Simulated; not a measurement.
# Timings for BHCl3F: PBE, CCSD(T) and more

BHCl3F has 6 atoms, and is taken here as neutral and with spin multiplicity 1. A run at the CCSD(T)/def2-TZVPP level (202 basis functions) finished in 50 s, on 4 threads of an Intel Xeon at 2.5 GHz. Every run below took under a minute.

Neighbour distances: B–Cl 1.76 to 2.02 Å, B–F 1.54 Å, Cl–H 1.56 Å. The geometry comes from a search for a transition state. Single points, run with an electronic-structure code. Each one ran with 4 threads of an Intel Xeon at 2.5 GHz.

| Method | Basis | Energy (hartree) | Correlation energy (hartree) | HOMO–LUMO gap (eV) | Wall time | Notes |
| --- | --- | --- | --- | --- | --- | --- |
| LDA | def2-TZVPP (202 functions) | −1500.73425 | – | – | 6.0 s |  |
| PBE-D4 | def2-TZVPP (202 functions) | −1505.40261 | – | – | 6.5 s |  |
| B97M-V | def2-TZVPP (202 functions) | −1505.70313 | – | – | 15 s |  |
| r²SCAN-D4 | def2-TZVPP (202 functions) | −1505.94615 | – | – | 8.1 s |  |
| HF | STO-3G (38 functions) | −1486.81056 | – | – | 1.1 s |  |
| B3LYP-D4 | def2-TZVPP (202 functions) | −1506.14044 | – | – | 7.5 s |  |
| PBE0-D4 | def2-TZVPP (202 functions) | −1505.51190 | – | 8.48 | 13 s |  |
| ωB97M-V | def2-TZVPP (202 functions) | −1505.98800 | – | – | 18 s |  |
| B2PLYP | def2-TZVPP (202 functions) | −1505.61859 | – | – | 13 s | 17 frozen orbitals |
| MP2 | def2-QZVPP (354 functions) | −1504.45651 | −1.04815 | – | 41 s | 17 frozen orbitals |
| RPA@PBE | def2-TZVPP (202 functions) | −1504.81331 | −1.51013 | – | 11 s | 17 frozen orbitals |
| CCSD(T) | def2-TZVPP (202 functions) | −1504.40598 | −1.04066 | – | 50 s | 17 frozen orbitals |

On like hardware and at like settings, B2PLYP/def2-TZVPP took about 0.86 times as long as B97M-V/def2-TZVPP, RPA@PBE/def2-TZVPP about 0.76 times and CCSD(T)/def2-TZVPP about 3.4 times. A ratio under one can come from fewer iterations or a quieter host. No ratio to B97M-V/def2-TZVPP is drawn for PBE0-D4/def2-TZVPP or MP2/def2-QZVPP, because of different settings or possibly different loads on the hosts.

The CCSD(T)/def2-TZVPP run was launched with `dft run in.yaml --threads 4 --pin off --events-out ev --progress --plain --max-ram 9574MiB`.

Times are wall-clock times, each measured once on a shared host, where other jobs can slow it. The times of the program are those of a development build of December 2026. Unless noted, its times include a search for a lower state from other starts. Results belong to these settings; their convergence is not shown here.
